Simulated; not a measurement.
# Timings for CH4AlBSn: HF and r²SCAN

CH4AlBSn has 8 atoms, and is taken here as neutral and with spin multiplicity 1. A run at the r²SCAN-D4/def2-SVP level (92 basis functions) needed 6.6 s, on 1 thread of an AMD EPYC (Zen 3). Every run below took under ten seconds.

Neighbour distances include: B–Sn 2.24 Å, Al–C 2.02 Å, B–C 1.38 Å, Sn–H 1.92 Å. Single points, run with an electronic-structure code. Hardware for each run: 1 thread of an AMD EPYC (Zen 3).
- r²SCAN-D4 (def2-SVP, 92 functions; no search from other starts; core potential): 6.6 s; energy −521.88769 hartree
- HF (STO-3G, 50 functions): 2.2 s; energy −6266.26940 hartree

No cost ratio is given, since the runs differ in settings.

The r²SCAN-D4/def2-SVP run was launched with `dft run input.yaml --threads 1 --pin off --max-ram 2610MiB --events-out events.jsonl --progress --plain --runs-dir runs`.

Each time is the wall time of a single run on a shared host, where other jobs can slow it. The program was a development build of December 2026, and later builds may differ in speed. Unless noted, its times include a search for a lower state from other starts. The results hold for the settings shown, and need not be converged.
